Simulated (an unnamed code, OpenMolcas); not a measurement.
What PBE and full CI cost for MgH

MgH has 2 atoms, and is taken here as neutral and with spin multiplicity 4, which need not be its ground state. A run at the full CI/cc-pVQZ level (89 basis functions) finished in 2.5 s in the unnamed code, on 1 thread of an AMD EPYC 9B45 (Zen 5). Every run below took under a minute.

Neighbour distances: Mg–H 1.74 Å. Single points, computed with the unnamed code. Each one ran with 1 thread of an AMD EPYC 9B45 (Zen 5).

Method    Basis                        Energy (hartree)  Correlation energy (hartree)  Wall time  Notes
PBE       cc-pVQZ (89 functions)       −200.32462        –                             0.66 s     unrestricted
r²SCAN    cc-pVQZ (89 functions)       −200.42770        –                             1.1 s      unrestricted
HF        cc-pVQZ (89 functions)       −200.01502        –                             0.18 s     unrestricted
B3LYP     cc-pVQZ (89 functions)       −200.46706        –                             0.84 s     unrestricted
PBE0      cc-pVQZ (89 functions)       −200.34710        –                             0.72 s     unrestricted
ωB97M-V   cc-pVQZ (89 functions)       −200.41684        –                             1.9 s      unrestricted
B2PLYP    cc-pVQZ (89 functions)       −200.32979        –                             0.78 s     5 frozen orbitals; unrestricted
MP2       x2c-TZVPPall (46 functions)  −200.31629        −0.00424                      0.24 s     5 frozen orbitals; unrestricted
RPA@PBE   cc-pVQZ (89 functions)       −200.07464        −0.06629                      0.99 s     5 frozen orbitals; unrestricted
CCSD(T)   cc-pVQZ (89 functions)       −200.02357        −0.00854                      1.4 s      5 frozen orbitals; unrestricted
CCSDT     cc-pVQZ (89 functions)       −200.02360        −0.00856                      10 s       5 frozen orbitals; unrestricted
CCSDT(Q)  def2-mTZVP (17 functions)    −199.96339        −0.07431                      6.5 s      1 frozen orbital; restricted open-shell; also forces
full CI   cc-pVQZ (89 functions)       −200.02355        –                             2.5 s      5 frozen orbitals; restricted open-shell

No ratio to PBE/cc-pVQZ is drawn for the higher levels, because of different settings or searches for a lower state.

Neighbour distances: Mg–H 1.74 Å. Single points, run with OpenMolcas 26.06. Settings: pcseg-0 (12 functions). Each one ran with 1 thread of an Arm Neoverse V1.

Method   Energy (hartree)  Dipole (D)  Notes
PBE      −199.99939        2.15        unrestricted
r²SCAN   −200.08957        2.16        unrestricted
HF       −199.65307        2.02        unrestricted
B3LYP    −200.13869        2.10        unrestricted
CCSD(T)  −199.65590        –           1 frozen orbital; restricted open-shell

The full CI/cc-pVQZ run was launched with:
    dft run in.yaml --threads 1 --pin off --events-out ev --progress --plain --max-ram 2393MiB

Each time is the wall time of a single run on a shared host, where other jobs can slow it. The unnamed code was a development build of December 2026, and later builds may differ in speed. Unless noted, its times include a search for a lower state from other starts. The results hold for the settings shown, and need not be converged.
